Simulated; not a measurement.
# The cost of calculations on La3YO6

The system is a crystal of composition La3YO6. A run at the HSE06 level (10 atoms, 4×4×2 k mesh) needed 78 s, on one NVIDIA H100 GPU and 2 threads of an AMD EPYC 7R13 (Zen 3). Every run below took under five minutes.

Cell: 10 atoms, space group Pm, edges of 6.051, 3.883 and 6.697 Å, angles of 90°, 89.8° and 90°, 15.73 Å³ per atom. Single points with forces, stress and bands on a path, run with an electronic-structure code. Settings: no spin polarisation.
- PBE (plane waves to 420 eV with PAW; 4×6×4 mesh): 30 s on 2 threads of an AMD EPYC 7R13 (Zen 3); gap 3.82 eV, pressure 1.5 GPa, largest force 0.050 eV/Å
- r²SCAN (plane waves to 500 eV with PAW; 4×6×4 mesh): 35 s on 2 threads of an AMD EPYC 7R13 (Zen 3); gap 4.21 eV, pressure 0.0 GPa, largest force 0.003 eV/Å
- HSE06 (plane waves to 420 eV with PAW; 4×4×2 mesh): 78 s on one NVIDIA H100 GPU and 2 threads of an AMD EPYC 7R13 (Zen 3); gap 5.32 eV, pressure −1.2 GPa, largest force 0.187 eV/Å
- PBE0 (plane waves to 420 eV with PAW; 4×4×2 mesh): 91 s on one NVIDIA H100 GPU and 2 threads of an AMD EPYC 7R13 (Zen 3); gap 6.07 eV, pressure −1.1 GPa, largest force 0.173 eV/Å

No ratio to PBE is drawn for r²SCAN, HSE06 or PBE0, since the runs differ in hardware or settings.

Starting cell: 10 atoms, space group Pm, edges of 6.114, 3.899 and 6.698 Å, angles of 90°, 89.6° and 90°, 15.97 Å³ per atom. Relaxation of cell and atoms, computed with an electronic-structure code. Settings: plane waves to 500 eV with PAW; a 4×6×4 k mesh; no spin polarisation. r²SCAN took 2.9 min on 2 threads of an AMD EPYC 7R13 (Zen 3). Result: relaxed volume 15.73 Å³/atom, gap 4.21 eV.

The r²SCAN (relaxation) run was launched with `dft run input.yaml --threads 2 --pin off --max-ram 29491MiB --backend cpu --events-out ev --progress --plain --runs-dir out`.

Each time is the wall time of a single run on a host shared with other jobs, which makes it rough. Other jobs may have used the GPU too. The times of the program are those of a development build of December 2026. Gaps are read on the k mesh, which can miss the band edges. Results belong to these settings; their convergence is not shown here.
